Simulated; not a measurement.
# Timings for LaWN3: LDA, r²SCAN and more

The system is a crystal of composition LaWN3. A run at the r²SCAN level (10 atoms, 6×6×6 k mesh) needed 10 s, on 8 threads of an Intel Xeon 6975P-C (Granite Rapids). Every run below took under a minute.

Cell: 10 atoms, space group R3c, edges of 5.619 Å, angles of 60.3°, 12.64 Å³ per atom. Single points with forces and stress, computed with an electronic-structure code. Settings: a 6×6×6 k mesh; no spin polarisation.

| Method | Basis | Gap (eV) | Pressure (GPa) | Largest force (eV/Å) | Wall time | Hardware | Notes |
| --- | --- | --- | --- | --- | --- | --- | --- |
| LDA | PAW (an earlier set), 420 eV | 1.03 | −4.6 | 0.100 | 7.2 s | 8 threads, Intel Xeon 6975P-C (Granite Rapids) | also polarisation |
| PBEsol | PAW, 420 eV | 1.04 | 0.0 | 0.000 | 15 s | 8 threads, Arm Neoverse V2 | also bands on a path |
| r²SCAN | PAW (an earlier set), 500 eV | 1.26 | 3.9 | 0.400 | 10 s | 8 threads, Intel Xeon 6975P-C (Granite Rapids) | also polarisation |

No ratio to LDA is drawn for r²SCAN, since the runs differ in settings.

The r²SCAN run was launched with `dft run input.yaml --threads 8 --pin off --max-ram 22528MiB --backend cpu --events-out ev --progress --plain --runs-dir out`.

Times are wall-clock times, each measured once on a shared host, where other jobs can slow it. The times of the program are those of a development build of December 2026. Gaps are read on the k mesh, which can miss the band edges. The results hold for the settings shown, and need not be converged.
